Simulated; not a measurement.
# Timings for Sn2H3: PBE, CCSD(T) and more

Sn2H3 has 5 atoms, and is taken here as neutral and with spin multiplicity 2. A run at the CCSD(T)/def2-TZVPD level (139 basis functions) took 68 s, on 4 threads of an Arm Neoverse V2, building on an earlier run. Every run below took under five minutes.

Neighbour distances: Sn–Sn 2.76 Å, Sn–H 1.72 to 1.77 Å. Single points, computed with an electronic-structure code. Settings: unrestricted; core potential; started from an earlier run. Hardware for each run: 4 threads of an Arm Neoverse V2.

| Method | Basis | Energy (hartree) | Correlation energy (hartree) | Wall time | Notes |
| --- | --- | --- | --- | --- | --- |
| LDA | def2-TZVP (118 functions) | −429.66391 | – | 0.70 s | no search from other starts |
| PBE-D4 | def2-TZVP (118 functions) | −430.36181 | – | 1.2 s | no search from other starts |
| B97M-V | def2-TZVP (118 functions) | −430.36533 | – | 4.9 s | no search from other starts |
| r²SCAN-D4 | def2-TZVP (118 functions) | −430.52691 | – | 3.1 s | no search from other starts |
| B3LYP-D4 | def2-TZVP (118 functions) | −430.52847 | – | 1.6 s | no search from other starts |
| PBE0-D4 | def2-TZVP (118 functions) | −430.37870 | – | 2.4 s |  |
| r²SCAN0-D4 | def2-TZVP (118 functions) | −430.46979 | – | 3.3 s | no search from other starts |
| MP2 | def2-TZVP (118 functions) | −429.03340 | −0.61756 | 1.2 s | 8 frozen orbitals; no search from other starts |
| RPA@PBE | def2-TZVP (118 functions) | −429.27987 | −0.90335 | 2.5 s | 8 frozen orbitals; no search from other starts |
| CCSD(T) | def2-TZVPD (139 functions) | −429.06414 | −0.64791 | 68 s | 8 frozen orbitals; no search from other starts |

No ratio to PBE-D4/def2-TZVP is drawn for the higher levels, because of different settings or a start from an earlier run.

The CCSD(T)/def2-TZVPD run was launched with `dft run in.yaml --threads 4 --pin off --events-out ev --progress --plain --max-ram 3916MiB`.

Times are wall-clock times, each measured once on a shared host, where other jobs can slow it. The program was a development build of December 2026, and later builds may differ in speed. Unless noted, its times include a search for a lower state from other starts. The results hold for the settings shown, and need not be converged.
